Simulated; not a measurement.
# How long does CCSD(T) take for CH7SSi?

CH7SSi has 10 atoms, and is taken here with a charge of +1 and with spin multiplicity 1. A run at the CCSD(T)/def2-TZVPP level (213 basis functions) took 97 s, on 2 threads of an Arm Neoverse N1. Every run below took under five minutes.

Neighbour distances include: Si–S 2.05 Å, Si–C 1.82 Å, S–H 1.35 Å, Si–H 1.47 Å. No bond of normal length joins CH5SSi and H2, which come within 2.13 Å. Single points, run with an electronic-structure code. Settings: def2-TZVPP (213 functions). Hardware for each run: 2 threads of an Arm Neoverse N1.

| Method | Energy (hartree) | Correlation energy (hartree) | HOMO–LUMO gap (eV) | Wall time | Notes |
| --- | --- | --- | --- | --- | --- |
| PBE-D4 | −729.37708 | – | – | 4.0 s |  |
| r²SCAN-D4 | −729.67756 | – | – | 8.5 s |  |
| B3LYP-D4 | −729.81439 | – | – | 5.5 s |  |
| PBE0-D4 | −729.44715 | – | 6.71 | 6.0 s |  |
| ωB97M-V | −729.67308 | – | – | 17 s |  |
| CCSD(T) | −728.74346 | −0.56216 | – | 97 s | 11 frozen orbitals |

On like hardware and at like settings, r²SCAN-D4 took about 2.1 times as long as PBE-D4, ωB97M-V about 4.2 times and CCSD(T) about 24 times.

The CCSD(T) run was launched with `dft run in.yaml --threads 2 --pin off --events-out ev --progress --plain --max-ram 4352MiB`.

Each time is the wall time of a single run on a shared host, where other jobs can slow it. The program was a development build of December 2026, and later builds may differ in speed. Unless noted, its times include a search for a lower state from other starts. Results belong to these settings; their convergence is not shown here.
